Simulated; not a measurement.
# The cost of calculations on CH5GeNO

CH5GeNO has 9 atoms, and is taken here with a charge of +1 and with spin multiplicity 2. A run at the PBE0/def2-TZVPD level (213 basis functions) took 25 s, on 2 threads of an Arm Neoverse V2.

Neighbour distances include: Ge–O 1.80 Å, Ge–N 1.81 Å, C–O 1.40 Å, N–H 1.01 Å. Single points, run with an electronic-structure code. Hardware for each run: 4 threads of an Arm Neoverse V1.

| Method | Basis | Energy (hartree) | Wall time | Notes |
| --- | --- | --- | --- | --- |
| RPBE | cc-pVDZ (94 functions) | −2247.67092 | 8.5 s | unrestricted |
| B97M-V | def2-mTZVPP (128 functions) | −2247.42689 | 36 s | restricted open-shell |

No cost ratio is given, since the runs differ in settings.

Another geometry was used too. Neighbour distances include: Ge–O 1.80 Å, Ge–N 1.81 Å, C–O 1.39 Å, N–H 1.01 to 1.02 Å. Single point, computed with an electronic-structure code. Settings: def2-TZVPD (213 functions); unrestricted. PBE0 took 25 s on 2 threads of an Arm Neoverse V2. Result: energy −2247.40574 hartree.

The PBE0/def2-TZVPD run was launched with `dft run input.yaml --threads 2 --pin off --max-ram 5220MiB --events-out events.jsonl --progress --plain --runs-dir runs`.

Each time is the wall time of a single run on a host shared with other jobs, which makes it rough. The program was a development build of December 2026, and later builds may differ in speed. Unless noted, its times include a search for a lower state from other starts. Results belong to these settings; their convergence is not shown here.
